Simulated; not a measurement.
# C5H11FS: results and run times by method

C5H11FS (SMILES CSC(F)C(C)C) has 18 atoms, and is taken here as neutral and with spin multiplicity 1. A run at the r²SCAN-D4/def2-SVP level (157 basis functions) needed 2.6 s, on 4 threads of an Arm Neoverse V1. Every run below took under ten seconds.

Neighbour distances: C–S 1.82 to 1.83 Å, C–F 1.37 Å, C–C 1.52 to 1.53 Å, C–H 1.08 to 1.10 Å. Single points, run with an electronic-structure code. Hardware for each run: 4 threads of an Arm Neoverse V1.

| Method | Basis | Energy (hartree) | Wall time | Notes |
| --- | --- | --- | --- | --- |
| r²SCAN-D4 | def2-SVP (157 functions) | −694.64981 | 2.6 s | no search from other starts |
| HF | STO-3G (50 functions) | −684.67045 | 0.26 s |  |

No cost ratio is given, since the runs differ in settings.

The r²SCAN-D4/def2-SVP run was launched with `dft run input.yaml --threads 4 --pin off --max-ram 7830MiB --events-out events.jsonl --progress --plain --runs-dir runs`.

Each time is the wall time of a single run on a host shared with other jobs, which makes it rough. The program was a development build of December 2026, and later builds may differ in speed. Unless noted, its times include a search for a lower state from other starts. Results belong to these settings; their convergence is not shown here.
